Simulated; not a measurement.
# How long does HSE06 take for TiB17N18?

The system is a supercell of composition TiB17N18 with a charge of −1 per cell. A run at the HSE06 level (36 atoms, 1×1×1 shifted k mesh) needed 6.4 s, on 8 threads of an AMD EPYC 9R45 (Zen 5), building on an earlier run. Every run below took under ten seconds.

Cell: 36 atoms, edges of 7.465, 7.465 and 6.495 Å, angles of 90°, 90° and 120°, 8.71 Å³ per atom. Single points with forces, run with an electronic-structure code. Settings: a 1×1×1 shifted k mesh; no spin polarisation. Each run used 8 threads of an AMD EPYC 9R45 (Zen 5).

| Method | Basis | Gap (eV) | Largest force (eV/Å) | Wall time | Notes |
| --- | --- | --- | --- | --- | --- |
| PBE | PAW (an earlier set), 550 eV | 0.50 | 0.032 | 1.3 s |  |
| r²SCAN | PAW (an earlier set), 500 eV | 0.57 | 0.271 | 1.7 s |  |
| HSE06 | PAW (an earlier set), 420 eV | 1.60 | 0.384 | 6.4 s | started from an earlier run; also populations and analysis of states |

No ratio to PBE is drawn for r²SCAN or HSE06, since the runs differ in settings. At one k point in this cell, the results of HSE06 may be off.

The HSE06 run was launched with `dft run input.yaml --threads 8 --pin off --max-ram 18841MiB --backend cpu --events-out ev --progress --plain --runs-dir out`.

Each time is the wall time of a single run on a shared host, where other jobs can slow it. The program was a development build of December 2026, and later builds may differ in speed. Gaps lie between the cell's highest filled and lowest empty level on the k mesh. The 1×1×1 mesh is coarse, and a denser one would cost more. Results belong to these settings; their convergence is not shown here.
